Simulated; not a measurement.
# The cost of calculations on BGeBrF2

BGeBrF2 (SMILES F[B](F)[Ge][Br]) has 5 atoms, and is taken here as neutral and with spin multiplicity 1. A run at the CCSD(T)/def2-SVP level (106 basis functions) needed 14 s, on 2 threads of an Intel Xeon at 2.7 GHz.

Neighbour distances: Ge–Br 2.38 Å, B–Ge 2.16 Å, B–F 1.32 Å. Single points, run with an electronic-structure code. Each one ran with 2 threads of an Intel Xeon at 2.7 GHz.
- PBE0 (def2-TZVPD, 228 functions; also forces): 9.9 s; energy −4875.14972 hartree, HOMO–LUMO gap 3.59 eV, dipole 1.96 D
- MP2 (def2-TZVPP, 189 functions; 21 frozen orbitals): 6.3 s; energy −4872.66835 hartree, correlation energy −1.07832 hartree
- CCSD(T) (def2-SVP, 106 functions; 21 frozen orbitals): 14 s; energy −4871.63145 hartree, correlation energy −0.90497 hartree

No ratio to PBE0/def2-TZVPD is drawn for MP2/def2-TZVPP or CCSD(T)/def2-SVP, since the runs differ in settings.

Another geometry was used too. Neighbour distances: Ge–Br 2.34 Å, B–Ge 2.19 Å, B–F 1.32 Å. Single point, run with an electronic-structure code. Settings: def2-SVP (106 functions); no search from other starts. r²SCAN-D4 took 1.9 s on 2 threads of an Intel Xeon at 2.7 GHz. Result: energy −4874.96799 hartree.

The CCSD(T)/def2-SVP run was launched with `dft run input.yaml --threads 2 --pin off --max-ram 4350MiB --events-out events.jsonl --progress --plain --runs-dir runs`.

Times are wall-clock times, each measured once on a shared host, where other jobs can slow it. The program was a development build of December 2026, and later builds may differ in speed. Unless noted, its times include a search for a lower state from other starts. Results belong to these settings; their convergence is not shown here.
